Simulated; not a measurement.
# Al9: results and run times by method

The system is a slab of composition Al9. A run at the r²SCAN level (9 atoms, 20×20×1 k mesh) needed 13 s, on 4 threads of an Intel Xeon Platinum 8259CL (Cascade Lake). Every run below took under five minutes.

Cell: 9 atoms, edges of 2.864, 2.864 and 32.200 Å, angles of 90°. Single points, computed with an electronic-structure code. Settings: a 20×20×1 k mesh; no spin polarisation. Each run used 4 threads of an Intel Xeon Platinum 8259CL (Cascade Lake).
- LDA (plane waves to 420 eV with PAW): 6.4 s; no gap
- r²SCAN (plane waves to 500 eV with PAW): 13 s; no gap

No ratio is drawn from the two times, since the runs differ in settings.

Another structure of this composition, at the start: 9 atoms, edges of 2.822, 2.822 and 33.524 Å, angles of 90°, 90° and 120°. Relaxation of the atoms, computed with an electronic-structure code. Further output: fields on a grid. Settings: plane waves to 500 eV with PAW; a 12×12×1 k mesh; no spin polarisation. r²SCAN took 2.7 min on 1 thread of an Intel Xeon at 2.5 GHz (Skylake/Cascade Lake). Result: no gap.

The r²SCAN (single point) run was launched with `dft run input.yaml --threads 4 --pin off --max-ram 11776MiB --backend cpu --events-out ev --progress --plain --runs-dir out`.

Times are wall-clock times, each measured once on a shared host, where other jobs can slow it. The program was a development build of December 2026, and later builds may differ in speed. The results hold for the settings shown, and need not be converged.
